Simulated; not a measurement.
GaBSiH3Cl at 2 levels of theory: results, times and hardware

GaBSiH3Cl has 7 atoms, and is taken here as neutral and with spin multiplicity 1. A run at the r²SCAN-D4/def2-SVP level (97 basis functions) took 3.3 s, on 1 thread of an Intel Xeon Platinum 8259CL (Cascade Lake). Every run below took under ten seconds.

Neighbour distances include: Ga–Cl 2.47 Å, Ga–B 2.57 Å, Si–Cl 2.33 Å, B–Si 1.91 Å. Single points, computed with an electronic-structure code. Hardware for each run: 1 thread of an Intel Xeon Platinum 8259CL (Cascade Lake).

Method     Basis                    Energy (hartree)  HOMO–LUMO gap (eV)  Wall time  Notes
r²SCAN-D4  def2-SVP (97 functions)  −2700.56064       1.03                3.3 s      no search from other starts
HF         STO-3G (44 functions)    −2667.06603       –                   2.6 s

No ratio is drawn from the two times, since the runs differ in settings.

The r²SCAN-D4/def2-SVP run was launched with:
    dft run input.yaml --threads 1 --pin off --max-ram 2610MiB --events-out events.jsonl --progress --plain --runs-dir runs

Times are wall-clock times, each measured once on a shared host, where other jobs can slow it. The program was a development build of December 2026, and later builds may differ in speed. Unless noted, its times include a search for a lower state from other starts. Results belong to these settings; their convergence is not shown here.
